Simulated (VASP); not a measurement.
# ZrB16N18 at 2 levels of theory: results, times and hardware

The system is a supercell of composition ZrB16N18 with a charge of −2 per cell. A run at the PBE0 level (35 atoms, 1×1×1 k mesh) needed 2.4 min in VASP, with 1 MPI rank on an AMD EPYC (Zen 5). Every run below took under five minutes.

Cell: 35 atoms, edges of 7.465, 7.465 and 6.495 Å, angles of 90°, 90° and 120°, 8.96 Å³ per atom. Single points with forces and stress, computed with VASP 6.6.1. Settings: plane waves to 520 eV with PAW (B, N, Zr_sv); a 1×1×1 k mesh; no spin polarisation. Hardware for each run: 1 MPI rank on an AMD EPYC (Zen 5).
- PBE: 49 s; largest force 0.049 eV/Å
- PBE0 (PRECFOCK = Fast): 2.4 min; largest force 0.344 eV/Å

At the same numerical settings on the same kind of machine, PBE0 took about 3.0 times as long as PBE. The time of PBE0 includes a first step with PBE, which took 42 s.

Each step of the PBE0 run was launched with `mpirun -np 1 vasp_gam > vasp.out`.

Each time is the wall time of a single run on a shared host, where other jobs can slow it. The 1×1×1 mesh is coarse, and a denser one would cost more. Results belong to these settings; their convergence is not shown here.
